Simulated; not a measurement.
# How long does r²SCAN take for C4H5N3Si?

C4H5N3Si (SMILES N#Cn1cnc([SiH3])c1) has 13 atoms, and is taken here as neutral and with spin multiplicity 1. A run at the r²SCAN-D4/def2-SVP level (141 basis functions) took 1.9 s, on 2 threads of an Intel Xeon 6975P-C (Granite Rapids). Every run below took under ten seconds.

Neighbour distances include: Si–C 1.88 Å, C–N 1.14 to 1.38 Å, C–C 1.36 Å, Si–H 1.46 to 1.47 Å. Single points, run with an electronic-structure code. Each one ran with 2 threads of an Intel Xeon 6975P-C (Granite Rapids).

| Method | Basis | Energy (hartree) | HOMO–LUMO gap (eV) | Wall time | Notes |
| --- | --- | --- | --- | --- | --- |
| r²SCAN-D4 | def2-SVP (141 functions) | −608.59712 | 4.97 | 1.9 s | no search from other starts |
| HF | STO-3G (49 functions) | −599.30360 | – | 0.42 s |  |

No ratio is drawn from the two times, since the runs differ in settings.

The r²SCAN-D4/def2-SVP run was launched with `dft run input.yaml --threads 2 --pin off --max-ram 5220MiB --events-out events.jsonl --progress --plain --runs-dir runs`.

Each time is the wall time of a single run on a host shared with other jobs, which makes it rough. The program was a development build of December 2026, and later builds may differ in speed. Unless noted, its times include a search for a lower state from other starts. The results hold for the settings shown, and need not be converged.
